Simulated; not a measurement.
The cost of calculations on Ga2Al

The system is a crystal of composition Ga2Al. A run at the r²SCAN level (3 atoms, 14×14×14 k mesh) finished in 23 s, on 1 thread of an Intel Xeon Gold 6455B (Sapphire Rapids). Every run below took under five minutes.

Starting cell: 3 atoms, space group Immm, edges of 5.046 Å, angles of 144.3°, 133.5° and 60°, 17.98 Å³ per atom. Relaxation of cell and atoms, computed with an electronic-structure code. Settings: plane waves to 420 eV with PAW; a 14×14×14 k mesh; no spin polarisation. PBE took 2.4 min on 1 thread of an Intel Xeon Gold 6455B (Sapphire Rapids). Result: relaxed volume 17.93 Å³/atom, no gap.

Another cell: 3 atoms, space group Immm, edges of 5.157 Å, angles of 145.7°, 135.4° and 57.4°, 17.93 Å³ per atom. Single point with forces and stress, run with an electronic-structure code. Settings: plane waves to 500 eV with PAW; a 14×14×14 k mesh; no spin polarisation. r²SCAN took 23 s on 1 thread of an Intel Xeon Gold 6455B (Sapphire Rapids). Result: no gap, pressure −3.3 GPa, largest force 0.006 eV/Å.

The r²SCAN run was launched with:
    dft run input.yaml --threads 1 --pin off --max-ram 2560MiB --backend cpu --events-out ev --progress --plain --runs-dir out

Times are wall-clock times, each measured once on a shared host, where other jobs can slow it. The program was a development build of December 2026, and later builds may differ in speed. Results belong to these settings; their convergence is not shown here.
